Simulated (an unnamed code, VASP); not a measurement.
# What r²SCAN cost for Au4Al4

The system is an interface cell of composition Au4Al4. A relaxation of the atoms and part of the cell at the r²SCAN level (8 atoms, 12×12×2 k mesh) finished in 4.2 min in the unnamed code, on 2 threads of an Arm Neoverse V1.

Cell: 8 atoms, edges of 2.839, 2.839 and 22.633 Å, angles of 90°, 59.9° and 120°. Single point with forces, stress and fields on a grid, run with VASP 6.6.1. Settings: plane waves to 520 eV with PAW (Al, Au); a 12×12×2 k mesh; no spin polarisation; PBEsol. Result: no gap, largest force 0.014 eV/Å.

Another structure of this composition, at the start: 8 atoms, edges of 2.916, 2.916 and 22.922 Å, angles of 90°, 59.4° and 120°. Relaxation of the atoms and part of the cell, run with the unnamed code. Further output: populations and fields on a grid. Settings: plane waves to 500 eV with PAW; a 12×12×2 k mesh; no spin polarisation. r²SCAN took 4.2 min on 2 threads of an Arm Neoverse V1. Result: no gap.

The r²SCAN run was launched with `dft run input.yaml --threads 2 --pin off --max-ram 5120MiB --backend cpu --events-out ev --progress --plain --runs-dir out`.

Times are wall-clock times, each measured once on a shared host, where other jobs can slow it. The times of the unnamed code are those of a development build of December 2026. The results hold for the settings shown, and need not be converged.
